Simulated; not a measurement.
# The cost of calculations on AlSe

The system is a crystal of composition AlSe. A relaxation of cell and atoms at the r²SCAN level (4 atoms, 6×6×6 k mesh) needed 11 s, on 2 threads of an AMD EPYC 9R45 (Zen 5). Every run below took under a minute.

Starting cell: 4 atoms, space group R3m, edges of 8.507 Å, angles of 26°, 26.01 Å³ per atom. Relaxation of cell and atoms, run with an electronic-structure code. Settings: plane waves to 500 eV with PAW; a 6×6×6 k mesh; no spin polarisation. r²SCAN took 11 s on 2 threads of an AMD EPYC 9R45 (Zen 5). Result: relaxed volume 25.76 Å³/atom, gap 1.61 eV.

Starting cell: 4 atoms, space group R3m, edges of 8.267 Å, angles of 26.5°, 24.81 Å³ per atom. Relaxation of cell and atoms, computed with an electronic-structure code. Settings: plane waves to 420 eV with PAW; a 6×6×6 k mesh; no spin polarisation. PBEsol took 46 s on 2 threads of an Intel Xeon at 2.5 GHz (Skylake/Cascade Lake). Result: relaxed volume 24.91 Å³/atom, gap 1.12 eV.

The r²SCAN run was launched with `dft run input.yaml --threads 2 --pin off --max-ram 5120MiB --backend cpu --events-out ev --progress --plain --runs-dir out`.

Each time is the wall time of a single run on a host shared with other jobs, which makes it rough. The program was a development build of December 2026, and later builds may differ in speed. Gaps are read on the k mesh, which can miss the band edges. Results belong to these settings; their convergence is not shown here.
